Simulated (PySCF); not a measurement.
# GeBrCl: results and run times by method

The system is GeBrCl in a periodic box. A run at the G₀W₀@PBE0 level (3 atoms, 1×1×1 k mesh) finished in 31 s in PySCF, on 2 threads of an Intel Xeon at 2.7 GHz, building on an earlier run. Every run below took under a minute.

Cell: 3 atoms, edges of 11.000, 13.000 and 10.000 Å, angles of 90°. Single points, computed with PySCF 2.14.0. Settings: Gaussian basis 6-31g* (all-electron); a 1×1×1 k mesh; no spin polarisation; integrals read from an earlier run. Hardware for each run: 2 threads of an Intel Xeon at 2.7 GHz.

| Method | Gap (eV) | Correlation energy (eV/atom) | Wall time | Notes |
| --- | --- | --- | --- | --- |
| RPA@PBE | – | −7.876 | 46 s | 23 frozen bands; time includes a second solve with a finite-size correction |
| G₀W₀@PBE0 | 8.35 | – | 31 s | 23 frozen bands |

No ratio is drawn from the two times, because of a start from an earlier run. The 8.35 eV of G₀W₀@PBE0 is a quasiparticle gap; its starting point has 4.79 eV.

The G₀W₀@PBE0 run was launched with `OMP_NUM_THREADS=2 python -u run.py > log`.

Each time is the wall time of a single run on a shared host, where other jobs can slow it. Gaps lie between the cell's highest filled and lowest empty level on the k mesh. Results belong to these settings; their convergence is not shown here.
